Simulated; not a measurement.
# How long does r²SCAN take for CH6NNaOSi?

CH6NNaOSi has 11 atoms, and is taken here as neutral and with spin multiplicity 1. A run at the r²SCAN-D4/def2-SVP level (105 basis functions) took 2.5 s, on 2 threads of an Arm Neoverse V1. Every run below took under ten seconds.

Neighbour distances include: Si–N 1.72 Å, Na–O 1.85 Å, Na–N 2.61 Å, Na–C 2.60 Å. Single points, computed with an electronic-structure code. Hardware for each run: 2 threads of an Arm Neoverse V1.
- r²SCAN-D4 (def2-SVP, 105 functions; no search from other starts): 2.5 s; energy −623.06383 hartree
- HF (STO-3G, 39 functions): 0.18 s; energy −613.93940 hartree

No cost ratio is given, since the runs differ in settings.

The r²SCAN-D4/def2-SVP run was launched with `dft run input.yaml --threads 2 --pin off --max-ram 4350MiB --events-out events.jsonl --progress --plain --runs-dir runs`.

Each time is the wall time of a single run on a host shared with other jobs, which makes it rough. The times of the program are those of a development build of December 2026. Unless noted, its times include a search for a lower state from other starts. Results belong to these settings; their convergence is not shown here.
